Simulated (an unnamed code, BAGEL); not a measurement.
# C3H5O: results and run times by method

C3H5O (SMILES [O-]C1CC1) has 9 atoms, and is taken here with a charge of −1 and with spin multiplicity 1. A run at the B3LYP/6-311+G** level (118 basis functions) finished in 14 s in BAGEL, on 1 thread of an Arm Neoverse V2. Every run below took under a minute.

Neighbour distances: C–O 1.29 Å, C–C 1.52 to 1.54 Å, C–H 1.08 to 1.13 Å. Single points, run with BAGEL 1.2.2. Settings: 6-311+G** (118 functions); density fitting with qzvpp-jkfit. Each one ran with 1 thread of an Arm Neoverse V2.

| Method | Energy (hartree) | HOMO–LUMO gap (eV) | Wall time |
| --- | --- | --- | --- |
| HF | −191.34195 | 8.08 | 1.7 s |
| B3LYP | −192.56547 | 3.24 | 14 s |
| PBE0 | −192.33514 | 3.63 | 13 s |

No ratio to HF is drawn for B3LYP or PBE0, because of a very short run. The highest filled level lies above zero in at least one run, where the extra charge is then held only by the finite basis.

Another geometry was used too. Neighbour distances: C–O 1.29 Å, C–C 1.52 to 1.54 Å, C–H 1.08 to 1.14 Å. Single point, run with the unnamed code. Settings: def2-SVPD (123 functions); no search from other starts. r²SCAN-D4 took 0.56 s on 2 threads of an AMD EPYC 9R45 (Zen 5). Result: energy −192.26364 hartree.

The B3LYP/6-311+G** run was launched with `BAGEL_NUM_THREADS=1 BAGEL calc.json > calc.out`.

Times are wall-clock times, each measured once on a host shared with other jobs, which makes it rough. The unnamed code was a development build of December 2026, and later builds may differ in speed. The results hold for the settings shown, and need not be converged.
